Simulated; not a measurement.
# Timings for CH3AlO2: r²SCAN, CCSD(T) and more

CH3AlO2 (SMILES C[O][Al][O-]) has 7 atoms, and is taken here with a charge of −1 and with spin multiplicity 2. A run at the CCSD(T)/def2-SVPD level (114 basis functions) needed 85 s, on 2 threads of an AMD EPYC (Zen 3). Every run below took under five minutes.

Neighbour distances: Al–O 1.67 to 1.79 Å, C–O 1.40 Å, C–H 1.11 Å. Single points, computed with an electronic-structure code. Settings: unrestricted. Each run used 2 threads of an AMD EPYC (Zen 3).

| Method | Basis | Energy (hartree) | Correlation energy (hartree) | Wall time | Notes |
| --- | --- | --- | --- | --- | --- |
| MP2 | def2-TZVPPD (216 functions) | −432.13340 | −0.74531 | 58 s | 8 frozen orbitals |
| CCSD(T) | def2-SVPD (114 functions) | −431.74455 | −0.65966 | 85 s | 8 frozen orbitals |

No cost ratio is given, since the runs differ in settings.

Another geometry was used too. Neighbour distances: Al–O 1.61 to 1.77 Å, C–O 1.38 Å, C–H 1.10 Å. Single point, run with an electronic-structure code. Settings: def2-SVPD (114 functions); unrestricted; no search from other starts. r²SCAN-D4 took 7.2 s on 2 threads of an AMD EPYC (Zen 3). Result: energy −432.51642 hartree.

The CCSD(T)/def2-SVPD run was launched with `dft run input.yaml --threads 2 --pin off --max-ram 4350MiB --events-out events.jsonl --progress --plain --runs-dir runs`.

Times are wall-clock times, each measured once on a host shared with other jobs, which makes it rough. The times of the program are those of a development build of December 2026. Unless noted, its times include a search for a lower state from other starts. The results hold for the settings shown, and need not be converged.
